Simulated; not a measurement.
# What LDA and PBE0 cost for GaH3O2Cl2

GaH3O2Cl2 has 8 atoms, and is taken here as neutral and with spin multiplicity 1. A geometry optimisation at the PBE0-D4/def2-SVP level (111 basis functions) finished in 2.0 min, on 2 threads of an Arm Neoverse V1. Every run below took under five minutes.

Neighbour distances at the start: Ga–Cl 2.12 Å, Ga–O 1.77 to 1.79 Å, Cl–H 1.33 Å, O–H 0.96 Å. No bond of normal length joins GaH2O2Cl and HCl, which come within 2.20 Å. Geometry optimisation, computed with an electronic-structure code. Settings: def2-SVP (111 functions). PBE0-D4 took 2.0 min on 2 threads of an Arm Neoverse V1. Result: energy −2996.31877 hartree, dipole 3.60 D.

Neighbour distances at the start: Ga–Cl 2.10 Å, Ga–O 1.76 to 1.79 Å, Cl–H 1.34 Å, O–H 0.98 Å. No bond of normal length joins GaH2O2Cl and HCl, which come within 2.20 Å. Geometry optimisation, run with an electronic-structure code. Settings: def2-SVP (111 functions). LDA took 80 s on 2 threads of an Arm Neoverse N1. Result: energy −2989.93185 hartree, dipole 3.17 D.

The PBE0-D4 run was launched with `dft run input.yaml --threads 2 --pin off --max-ram 3072MiB --backend cpu --events-out ev --progress --plain --runs-dir out`.

Each time is the wall time of a single run on a host shared with other jobs, which makes it rough. The times of the program are those of a development build of December 2026. Unless noted, its times include a search for a lower state from other starts. Results belong to these settings; their convergence is not shown here.
